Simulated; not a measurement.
# How long does PBE0 take for C6H9NO?

C6H9NO (SMILES C=CCC=CNC=O) has 17 atoms, and is taken here as neutral and with spin multiplicity 3, which need not be its ground state. A run at the PBE0/def2-SVPD level (235 basis functions) finished in 56 s, on 2 threads of an Intel Xeon at 2.5 GHz (Skylake/Cascade Lake).

Neighbour distances include: C–O 1.21 Å, C–N 1.37 to 1.39 Å, C–C 1.34 to 1.51 Å, N–H 1.02 Å. Single point, run with an electronic-structure code. Settings: def2-SVPD (235 functions); unrestricted. PBE0 took 56 s on 2 threads of an Intel Xeon at 2.5 GHz (Skylake/Cascade Lake). Result: energy −363.19797 hartree.

Another geometry was used too. Neighbour distances include: C–O 1.20 Å, C–N 1.35 to 1.39 Å, C–C 1.32 to 1.51 Å, N–H 1.01 Å. Single point, computed with an electronic-structure code. Settings: def2-SVP (157 functions); unrestricted; no search from other starts. r²SCAN-D4 took 19 s on 2 threads of an Intel Xeon at 2.5 GHz (Skylake/Cascade Lake). Result: energy −363.38520 hartree.

The PBE0/def2-SVPD run was launched with `dft run input.yaml --threads 2 --pin off --max-ram 5220MiB --events-out events.jsonl --progress --plain --runs-dir runs`.

Each time is the wall time of a single run on a host shared with other jobs, which makes it rough. The times of the program are those of a development build of December 2026. Unless noted, its times include a search for a lower state from other starts. The results hold for the settings shown, and need not be converged.
